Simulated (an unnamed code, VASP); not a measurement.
# PBEsol and r²SCAN for MgLa2Se4

The system is a crystal of composition MgLa2Se4. A relaxation of cell and atoms at the r²SCAN+rVV10 level (7 atoms, 4×6×4 k mesh) took 6.0 min in the unnamed code, on 4 threads of an Arm Neoverse V1.

Starting cell: 7 atoms, space group Pm, edges of 5.841, 4.783 and 8.636 Å, angles of 90°, 90.8° and 90°, 34.46 Å³ per atom. Relaxation of cell and atoms, computed with the unnamed code. Further output: fields on a grid. Settings: plane waves to 500 eV with PAW; a 4×6×4 k mesh; no spin polarisation. r²SCAN+rVV10 took 6.0 min on 4 threads of an Arm Neoverse V1. Result: relaxed volume 35.02 Å³/atom, gap 1.88 eV.

The cell is the same as at the start above. Single point with forces and stress, run with VASP 6.6.1. Settings: plane waves to 600 eV with PAW (La, Mg, Se); a 4×6×4 k mesh; no spin polarisation; PBEsol. Result: gap 1.44 eV, pressure 0.0 GPa, largest force 0.008 eV/Å.

The r²SCAN+rVV10 run was launched with `dft run input.yaml --threads 4 --pin off --max-ram 4608MiB --backend cpu --events-out ev --progress --plain --runs-dir out`.

Each time is the wall time of a single run on a host shared with other jobs, which makes it rough. The unnamed code was a development build of December 2026, and later builds may differ in speed. Gaps are read on the k mesh, which can miss the band edges. The results hold for the settings shown, and need not be converged.
